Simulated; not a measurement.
# BSiH5S at 12 levels of theory: results, times and hardware

BSiH5S has 8 atoms, and is taken here as neutral and with spin multiplicity 1. A run at the CCSD(T)/def2-TZVPP level (185 basis functions) needed 18 s, on 2 threads of an AMD EPYC 9R14 (Zen 4). Every run below took under a minute.

Neighbour distances: B–S 1.72 Å, B–Si 2.17 Å, Si–H 1.48 to 1.49 Å, B–H 1.20 to 1.30 Å. The geometry comes from a search for a transition state. Single points, run with an electronic-structure code. Each one ran with 2 threads of an AMD EPYC 9R14 (Zen 4).

| Method | Basis | Energy (hartree) | Correlation energy (hartree) | HOMO–LUMO gap (eV) | Wall time | Notes |
| --- | --- | --- | --- | --- | --- | --- |
| LDA | def2-TZVPP (185 functions) | −712.65117 | – | – | 0.75 s |  |
| PBE-D4 | def2-TZVPP (185 functions) | −715.14252 | – | – | 1.2 s |  |
| B97M-V | def2-TZVPP (185 functions) | −715.34165 | – | – | 4.6 s |  |
| r²SCAN-D4 | def2-TZVPP (185 functions) | −715.43333 | – | – | 2.5 s |  |
| HF | STO-3G (28 functions) | −705.89244 | – | – | 0.10 s |  |
| B3LYP-D4 | def2-TZVPP (185 functions) | −715.56003 | – | – | 1.8 s |  |
| PBE0-D4 | def2-TZVPP (185 functions) | −715.20598 | – | 4.76 | 1.6 s |  |
| ωB97M-V | def2-TZVPP (185 functions) | −715.42407 | – | – | 4.7 s |  |
| B2PLYP | def2-TZVPP (185 functions) | −715.21934 | – | – | 2.9 s | 11 frozen orbitals |
| MP2 | def2-QZVPP (347 functions) | −714.48931 | −0.47158 | – | 9.0 s | 11 frozen orbitals |
| RPA@PBE | def2-TZVPP (185 functions) | −714.75408 | −0.80042 | – | 2.7 s | 11 frozen orbitals |
| CCSD(T) | def2-TZVPP (185 functions) | −714.50376 | −0.50761 | – | 18 s | 11 frozen orbitals |

With matching settings and hardware, B2PLYP/def2-TZVPP took about 2.3 times as long as PBE-D4/def2-TZVPP, RPA@PBE/def2-TZVPP about 2.1 times and CCSD(T)/def2-TZVPP about 14 times. No ratio to PBE-D4/def2-TZVPP is drawn for MP2/def2-QZVPP, since the runs differ in settings.

The CCSD(T)/def2-TZVPP run was launched with `dft run in.yaml --threads 2 --pin off --events-out ev --progress --plain --max-ram 4352MiB`.

Times are wall-clock times, each measured once on a shared host, where other jobs can slow it. The times of the program are those of a development build of December 2026. Unless noted, its times include a search for a lower state from other starts. Results belong to these settings; their convergence is not shown here.
